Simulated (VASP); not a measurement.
# Ac (Fm-3m) in VASP: elastic constants with RPBE+D3(BJ)+U

Aim: the elastic constants of Ac with RPBE+D3(BJ)+U.

Everything below comes from runs of VASP 6.6.1. Logs are shortened: lines on timing, memory, paths and dates and some standing lists are left out, and cuts for length are marked.

### 1 The cell of the first run

The structure is cubic, space group Fm-3m (No. 225). The conventional cell has a = 5.311 Å, b = 5.311 Å, c = 5.311 Å, α = 90.00°, β = 90.00°, γ = 90.00°. Within 4.9 Å of Ac (site symmetry m-3m) lie 12 Ac at 3.76 Å.

### 2 Elastic constants, RPBE+D3(BJ)+U

Input file INCAR:

```
PREC = Accurate
ENCUT = 500
EDIFF = 1E-8
ISMEAR = 1
SIGMA = 0.15
LREAL = False
LASPH = True
NELM = 200
ALGO = Normal
ISIF = 3
LWAVE = False
LCHARG = False
LMAXMIX = 6
LDAU = True
LDAUTYPE = 2
LDAUL = 3
LDAUU = 4
LDAUJ = 0
LDAUPRINT = 1
GGA = RP
IVDW = 12
IBRION = 6
NFREE = 2
POTIM = 0.015
NSW = 1
GGA_COMPAT = False
```

Input file KPOINTS:

```
regular mesh
0
Gamma
  7 7 7
```

Input file POSCAR:

```
Ac
1.0
    0.0000000000      2.6555000000      2.6555000000
    2.6555000000      0.0000000000      2.6555000000
    2.6555000000      2.6555000000      0.0000000000
Ac
1
Direct
    0.0000000000      0.0000000000      0.0000000000
```

Potentials or basis: VASP PAW PBE potentials, release 64 (Ac).

Started as:

```
cat potpaw_PBE.64/Ac/POTCAR > POTCAR
mpirun -np 1 vasp_std > vasp.out
```

OUTCAR:

```text
PREC = Accurate
   ENCUT = 500
   EDIFF = 1E-8
   ISMEAR = 1
   LREAL = False
   LASPH = True
   NELM = 200
   ISIF = 3
   GGA = RP
   IVDW = 12
   IBRION = 6
   NFREE = 2
   POTIM = 0.015
   NSW = 1
 IVDW          = 12

 ion  position               nearest neighbor table
   1  0.000  0.000  0.000-

  LATTYP: Found a face centered cubic cell.
 ALAT       =     5.3110000000

  Lattice vectors:

 A1 = (   0.0000000000,   2.6555000000,   2.6555000000)
 A2 = (   2.6555000000,   0.0000000000,   2.6555000000)
 A3 = (   2.6555000000,   2.6555000000,   0.0000000000)

Analysis of symmetry for initial positions (statically):
=====================================================================
 Subroutine PRICEL returns:
 Original cell was already a primitive cell.

 Routine SETGRP: Setting up the symmetry group for a
 face centered cubic supercell.

 Subroutine GETGRP returns: Found 48 space group operations
 (whereof 48 operations were pure point group operations)
 out of a pool of 48 trial point group operations.

The static configuration has the point symmetry O_h .

Analysis of symmetry for dynamics (positions and initial velocities):
=====================================================================
 Subroutine PRICEL returns:
 Original cell was already a primitive cell.

 Routine SETGRP: Setting up the symmetry group for a
 face centered cubic supercell.

 Subroutine GETGRP returns: Found 48 space group operations
 (whereof 48 operations were pure point group operations)
 out of a pool of 48 trial point group operations.

The dynamic configuration has the point symmetry O_h .

 Subroutine INISYM returns: Found 48 space group operations
 (whereof 48 operations are pure point group operations),
 and found     1 'primitive' translations

----------------------------------------------------------------------------------------

                                     Primitive cell

  volume of cell :      37.4515

  direct lattice vectors                    reciprocal lattice vectors
     0.000000000  2.655500000  2.655500000    -0.188288458  0.188288458  0.188288458
     2.655500000  0.000000000  2.655500000     0.188288458 -0.188288458  0.188288458
     2.655500000  2.655500000  0.000000000     0.188288458  0.188288458 -0.188288458

  length of vectors
     3.755444115  3.755444115  3.755444115     0.326125176  0.326125176  0.326125176

  position of ions in fractional coordinates (direct lattice)
     0.000000000  0.000000000  0.000000000

  ion indices of the primitive-cell ions
   primitive index   ion index
[... 330 lines left out ...]
spin component  2

  0.0026  0.0000  0.0009 -0.0000 -0.0000 -0.0000  0.0000
  0.0000  0.0060  0.0000 -0.0000  0.0000  0.0000 -0.0000
  0.0009  0.0000  0.0022 -0.0000 -0.0000  0.0000 -0.0000
 -0.0000 -0.0000 -0.0000  0.0033 -0.0000 -0.0000 -0.0000
 -0.0000  0.0000 -0.0000 -0.0000  0.0022  0.0000 -0.0009
 -0.0000  0.0000  0.0000 -0.0000  0.0000  0.0015  0.0000
  0.0000 -0.0000 -0.0000 -0.0000 -0.0009  0.0000  0.0026

 occupancies and eigenvectors

  o =  0.0015  v = -0.0000 -0.0000  0.0001  0.0000  0.5525 -0.7153  0.4280  0.0000  0.0000  0.0000  0.0000  0.0000  0.0000  0.0000      0.0000  0.0000  0.0000  0.0000  0.0000  0.0000  0.0000  0.0000  0.0000  0.0000  0.0000  0.0000  0.0000  0.0000
  o =  0.0015  v =  0.0000  0.0000  0.0000  0.0000  0.0000  0.0000  0.0000 -0.0000 -0.0000  0.0001  0.0000  0.5525 -0.7153  0.4280      0.0000  0.0000  0.0000  0.0000  0.0000  0.0000  0.0000  0.0000  0.0000  0.0000  0.0000  0.0000  0.0000  0.0000
  o =  0.0015  v =  0.6124  0.0000 -0.7906  0.0000  0.0000 -0.0001  0.0000  0.0000  0.0000  0.0000  0.0000  0.0000  0.0000  0.0000      0.0000  0.0000  0.0000  0.0000  0.0000  0.0000  0.0000  0.0000  0.0000  0.0000  0.0000  0.0000  0.0000  0.0000
  o =  0.0015  v =  0.0000  0.0000  0.0000  0.0000  0.0000  0.0000  0.0000  0.6124  0.0000 -0.7906  0.0000  0.0000 -0.0001  0.0000      0.0000  0.0000  0.0000  0.0000  0.0000  0.0000  0.0000  0.0000  0.0000  0.0000  0.0000  0.0000  0.0000  0.0000
  o =  0.0015  v = -0.0000 -0.0000  0.0000 -0.0000 -0.5655 -0.6988 -0.4380  0.0000  0.0000  0.0000  0.0000  0.0000  0.0000  0.0000      0.0000  0.0000  0.0000  0.0000  0.0000  0.0000  0.0000  0.0000  0.0000  0.0000  0.0000  0.0000  0.0000  0.0000
  o =  0.0015  v =  0.0000  0.0000  0.0000  0.0000  0.0000  0.0000  0.0000 -0.0000 -0.0000  0.0000 -0.0000 -0.5655 -0.6988 -0.4380      0.0000  0.0000  0.0000  0.0000  0.0000  0.0000  0.0000  0.0000  0.0000  0.0000  0.0000  0.0000  0.0000  0.0000
  o =  0.0033  v =  0.0000  0.0000  0.0000  0.0000  0.0000  0.0000  0.0000 -0.0001  0.0000 -0.0001 -0.7293  0.4190  0.0000 -0.5409      0.0000  0.0000  0.0000  0.0000  0.0000  0.0000  0.0000  0.0000  0.0000  0.0000  0.0000  0.0000  0.0000  0.0000
  o =  0.0033  v = -0.0001  0.0000 -0.0001 -0.7293  0.4190  0.0000 -0.5409  0.0000  0.0000  0.0000  0.0000  0.0000  0.0000  0.0000      0.0000  0.0000  0.0000  0.0000  0.0000  0.0000  0.0000  0.0000  0.0000  0.0000  0.0000  0.0000  0.0000  0.0000
  o =  0.0033  v =  0.0000  0.0000  0.0000  0.0000  0.0000  0.0000  0.0000  0.7906 -0.0000  0.6124  0.0002  0.0002  0.0000 -0.0003      0.0000  0.0000  0.0000  0.0000  0.0000  0.0000  0.0000  0.0000  0.0000  0.0000  0.0000  0.0000  0.0000  0.0000
  o =  0.0033  v =  0.7906 -0.0000  0.6124  0.0002  0.0002  0.0000 -0.0003  0.0000  0.0000  0.0000  0.0000  0.0000  0.0000  0.0000      0.0000  0.0000  0.0000  0.0000  0.0000  0.0000  0.0000  0.0000  0.0000  0.0000  0.0000  0.0000  0.0000  0.0000
  o =  0.0033  v =  0.0000  0.0000  0.0000  0.0000  0.0000  0.0000  0.0000 -0.0003  0.0000 -0.0003  0.6842  0.4466  0.0000 -0.5765      0.0000  0.0000  0.0000  0.0000  0.0000  0.0000  0.0000  0.0000  0.0000  0.0000  0.0000  0.0000  0.0000  0.0000
  o =  0.0033  v = -0.0003  0.0000 -0.0003  0.6842  0.4466  0.0000 -0.5765  0.0000  0.0000  0.0000  0.0000  0.0000  0.0000  0.0000      0.0000  0.0000  0.0000  0.0000  0.0000  0.0000  0.0000  0.0000  0.0000  0.0000  0.0000  0.0000  0.0000  0.0000
  o =  0.0060  v =  0.0000  1.0000  0.0000 -0.0000  0.0000  0.0000 -0.0000  0.0000  0.0000  0.0000  0.0000  0.0000  0.0000  0.0000      0.0000  0.0000  0.0000  0.0000  0.0000  0.0000  0.0000  0.0000  0.0000  0.0000  0.0000  0.0000  0.0000  0.0000
  o =  0.0060  v =  0.0000  0.0000  0.0000  0.0000  0.0000  0.0000  0.0000  0.0000  1.0000  0.0000 -0.0000  0.0000  0.0000 -0.0000      0.0000  0.0000  0.0000  0.0000  0.0000  0.0000  0.0000  0.0000  0.0000  0.0000  0.0000  0.0000  0.0000  0.0000

--------------------------------------- Ionic step       15  -------------------------------------------

 number of electron      11.0000000 magnetization

 Free energy of the ion-electron system (eV)
  ---------------------------------------------------
  ext. energy  EPLUGINS =         0.00000000
  ---------------------------------------------------
  free energy    TOTEN  =        -3.45372860 eV

  energy without entropy =       -3.45088031  energy(sigma->0) =       -3.45277917

 E-fermi :   7.8075     XC(G=0): -10.1164

 val. band max:        7.7627643388   @ k =   0.2857   0.1429   0.0000
 cond. band min:       7.8196743637   @ k =  -0.4286   0.2857   0.0000
 fundamental gap:      0.0569100249
 Fermi energy:         7.8075068657

 k-point     1 :       0.0000    0.0000    0.0000
  band No.  band energies     occupation
      1     -27.6259      2.00000
      2      -6.3918      2.00000
      3      -6.3918      2.00000
      4      -6.3918      2.00000
      5       3.4692      2.00000
      6       9.4500     -0.00000
      7       9.4500     -0.00000
      8       9.4500     -0.00000
      9      11.2372      0.00000
[... 258 lines left out ...]
  FREE ENERGIE OF THE ION-ELECTRON SYSTEM (eV)
  ---------------------------------------------------
  free  energy   TOTEN  =        -7.3434549268 eV

  energy  without entropy=       -7.3406066405  energy(sigma->0) =       -7.34250550

 INTERNAL STRAIN TENSORS FROM STRAINED CELLS
 ============================================

 INTERNAL STRAIN TENSOR FOR ION    1 for displacements in x,y,z  (eV/Angst):
          X           Y           Z          XY          YZ          ZX
  --------------------------------------------------------------------------------
  x     0.00000     0.00000    -0.00000     0.00000     0.00000     0.00000
  y     0.00000     0.00000     0.00000     0.00000     0.00000     0.00000
  z     0.00000     0.00000     0.00000    -0.00000    -0.00000     0.00000

 INTERNAL STRAIN TENSORS FROM DISPLACED ATOMS
 ============================================

 INTERNAL STRAIN TENSOR FOR ION    1 for displacements in x,y,z  (eV/Angst):
          X           Y           Z          XY          YZ          ZX
  --------------------------------------------------------------------------------
  x     0.00000     0.00000     0.00000     0.00000     0.00000     0.00000
  y     0.00000     0.00000     0.00000     0.00000     0.00000     0.00000
  z     0.00000     0.00000     0.00000     0.00000     0.00000     0.00000

 Eigenvectors and eigenvalues of the dynamical matrix
 ----------------------------------------------------

   1 f/i=    0.000000 THz     0.000000 2PiTHz    0.000000 cm-1     0.000000 meV
             X         Y         Z           dx          dy          dz
      0.000000  0.000000  0.000000     0.707107   -0.707107    0.000000

   2 f/i=    0.000000 THz     0.000000 2PiTHz    0.000000 cm-1     0.000000 meV
             X         Y         Z           dx          dy          dz
      0.000000  0.000000  0.000000    -0.707107   -0.707107    0.000000

   3 f/i=    0.000000 THz     0.000000 2PiTHz    0.000000 cm-1     0.000000 meV
             X         Y         Z           dx          dy          dz
      0.000000  0.000000  0.000000     0.000000    0.000000    1.000000

--------------------------------------------------------------------------------------------------------

 ELASTIC MODULI CONTR FROM IONIC RELAXATION (kBar)
 Direction    XX          YY          ZZ          XY          YZ          ZX
 --------------------------------------------------------------------------------
 XX           0.0000      0.0000      0.0000      0.0000      0.0000      0.0000
 YY           0.0000      0.0000      0.0000      0.0000      0.0000      0.0000
 ZZ           0.0000      0.0000      0.0000      0.0000      0.0000      0.0000
 XY           0.0000      0.0000      0.0000      0.0000      0.0000      0.0000
 YZ           0.0000      0.0000      0.0000      0.0000      0.0000      0.0000
 ZX           0.0000      0.0000      0.0000      0.0000      0.0000      0.0000
 --------------------------------------------------------------------------------

 TOTAL ELASTIC MODULI (kBar)
 Direction    XX          YY          ZZ          XY          YZ          ZX
 --------------------------------------------------------------------------------
 XX         540.9394    138.0385    138.0385     -0.0000      0.0000      0.0000
 YY         138.0385    540.9394    138.0385     -0.0000      0.0000     -0.0000
 ZZ         138.0385    138.0385    540.9394      0.0000     -0.0000     -0.0000
 XY          -0.0000     -0.0000      0.0000    342.7603     -0.0000      0.0000
 YZ           0.0000      0.0000     -0.0000     -0.0000    342.7603     -0.0000
 ZX           0.0000     -0.0000     -0.0000      0.0000     -0.0000    342.7603
 --------------------------------------------------------------------------------
```

Wall time 3.4 min (1 thread of Intel Xeon Platinum 8375C at 2.90GHz (Ice Lake), shared host); peak memory 0.23 GiB.

What came out:

```
Elastic constants C11, C12, C44 : 38, -2, 34 GPa
Voigt bulk modulus              : 11 GPa
Dispersion energy per atom      : -3.890 eV
```

Elastic tensor in Voigt notation (GPa, in the Cartesian axes of the cell as first typed):
```
38 -2 -2  0  0  0
-2 38 -2  0  0  0
-2 -2 38  0  0  0
 0  0  0 34  0  0
 0  0  0  0 34  0
 0  0  0  0  0 34
```

Eigenvalues of the final occupation matrices:
```tsv
site	spin	trace	eigenvalues
site 1 f	1	0.02	0.00 0.00 0.00 0.00 0.00 0.00 0.01
site 1 f	2	0.02	0.00 0.00 0.00 0.00 0.00 0.00 0.01
```

Clamped-ion elastic tensor (GPa):
```
38 -2 -2  0  0  0
-2 38 -2  0  0  0
-2 -2 38  0  0  0
 0  0  0 34  0  0
 0  0  0  0 34  0
 0  0  0  0  0 34
```

Note on the elastic constants: the cell is under a tension of 16.2 GPa (a pressure of −16.2 GPa), the mean of the first three numbers on the first "in kB" line of OUTCAR. By convention, VASP's IBRION = 6 tables give the curvature of the energy in logarithmic strain, while the moduli and stability follow from the slopes of stress against strain. In a stressed cell the two differ by the pressure in the nine constants of the upper-left block (C11, C12, …, C33). So 16.2 GPa was taken from those nine, and the others, such as C44, are unchanged. That makes C11 38 GPa in place of 54, and the Voigt bulk modulus 11 GPa in place of 27. The table in the OUTCAR excerpt is as VASP printed it.

Caveat: the cell is under stress, which shifts elastic constants; three body term missing; the dispersion term is far too large for a dense solid, which distorts pressure and volume; the PAW data sets were made with another functional, which shifts forces and pressure a little; spin-orbit coupling is left out, which moves the levels of the heavy elements; the U is typed as a test and isn't derived for this compound.
